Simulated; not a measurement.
# How long does CCSD(T) take for C4H6OSSi?

C4H6OSSi (SMILES Oc1ccsc1[SiH3]) has 13 atoms, and is taken here as neutral and with spin multiplicity 1. A run at the CCSD(T)/def2-SVP level (136 basis functions) needed 55 s, on 2 threads of an AMD EPYC 7R43 (Zen 3).

Neighbour distances include: C–S 1.73 to 1.75 Å, Si–C 1.86 Å, C–O 1.36 Å, C–C 1.38 to 1.43 Å. Single points, run with an electronic-structure code. Each one ran with 2 threads of an AMD EPYC 7R43 (Zen 3).
- MP2 (def2-TZVPP, 323 functions; 15 frozen orbitals): 26 s; energy −917.55089 hartree, correlation energy −1.17372 hartree
- CCSD(T) (def2-SVP, 136 functions; 15 frozen orbitals): 55 s; energy −916.90354 hartree, correlation energy −1.03265 hartree

No ratio is drawn from the two times, since the runs differ in settings.

Another geometry was used too. Neighbour distances include: C–S 1.72 to 1.74 Å, Si–C 1.87 Å, C–O 1.36 Å, C–C 1.35 to 1.42 Å. Single point, computed with an electronic-structure code. Settings: def2-SVP (136 functions); no search from other starts. r²SCAN-D4 took 4.8 s on 2 threads of an AMD EPYC 7R43 (Zen 3). Result: energy −918.36260 hartree, HOMO–LUMO gap 4.25 eV.

The CCSD(T)/def2-SVP run was launched with `dft run input.yaml --threads 2 --pin off --max-ram 5220MiB --events-out events.jsonl --progress --plain --runs-dir runs`.

Times are wall-clock times, each measured once on a host shared with other jobs, which makes it rough. The program was a development build of December 2026, and later builds may differ in speed. Unless noted, its times include a search for a lower state from other starts. The results hold for the settings shown, and need not be converged.
